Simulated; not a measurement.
# Al35N35F at 3 levels of theory: results, times and hardware

The system is a supercell of composition Al35N35F. A run at the HSE06 level (71 atoms, 1×1×1 shifted k mesh) finished in 2.7 min, on 8 threads of an Intel Xeon Platinum 8488C (Sapphire Rapids), building on an earlier run. Every run below took under five minutes.

Cell: 71 atoms, edges of 9.389, 9.389 and 10.035 Å, angles of 90°, 90° and 120°, 10.79 Å³ per atom. Single points with forces, run with an electronic-structure code. Settings: spin-polarised; total moment held. Each one ran with 8 threads of an Intel Xeon Platinum 8488C (Sapphire Rapids).
- PBE (plane waves to 420 eV with PAW (an earlier set); 2×2×2 shifted mesh; started from an earlier run; also populations, field gradients and analysis of states): 39 s; gap 0.20 eV, largest force 0.096 eV/Å, net moment 1.00 μB
- r²SCAN (plane waves to 500 eV with PAW (an earlier set); 1×1×1 shifted mesh): 26 s; gap 0.22 eV, largest force 0.190 eV/Å, net moment 1.00 μB
- HSE06 (plane waves to 420 eV with PAW (an earlier set); 1×1×1 shifted mesh; started from an earlier run; also populations, field gradients and analysis of states): 2.7 min; gap 0.63 eV, largest force 0.478 eV/Å, net moment 1.00 μB

No ratio to PBE is drawn for r²SCAN or HSE06, since the runs differ in settings. At one k point in this cell, the results of HSE06 may be off.

The HSE06 run was launched with `dft run input.yaml --threads 8 --pin off --max-ram 19783MiB --backend cpu --events-out ev --progress --plain --runs-dir out`.

Times are wall-clock times, each measured once on a host shared with other jobs, which makes it rough. The program was a development build of December 2026, and later builds may differ in speed. With spin, its times can include a search for a lower state. Gaps lie between the cell's highest filled and lowest empty level on the k mesh. The 1×1×1 mesh is coarse, and a denser one would cost more. Results belong to these settings; their convergence is not shown here.
